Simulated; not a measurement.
CH3BF2Se at 2 levels of theory: results, times and hardware

CH3BF2Se (SMILES CB(F)[Se]F) has 8 atoms, and is taken here as neutral and with spin multiplicity 1. A run at the r²SCAN-D4/def2-SVP level (103 basis functions) needed 1.7 s, on 2 threads of an Arm Neoverse V2.

Neighbour distances include: Se–F 1.84 Å, B–Se 1.92 Å, B–F 1.32 Å, B–C 1.57 Å. Single points, run with an electronic-structure code. Each run used 2 threads of an Arm Neoverse V2.

Method     Basis                     Energy (hartree)  HOMO–LUMO gap (eV)  Wall time  Notes
r²SCAN-D4  def2-SVP (103 functions)  −2665.43681       3.29                1.7 s      no search from other starts
HF         STO-3G (41 functions)     −2633.21595       –                   0.18 s

No cost ratio is given, since the runs differ in settings.

The r²SCAN-D4/def2-SVP run was launched with:
    dft run input.yaml --threads 2 --pin off --max-ram 5220MiB --events-out events.jsonl --progress --plain --runs-dir runs

Each time is the wall time of a single run on a shared host, where other jobs can slow it. The times of the program are those of a development build of December 2026. Unless noted, its times include a search for a lower state from other starts. Results belong to these settings; their convergence is not shown here.
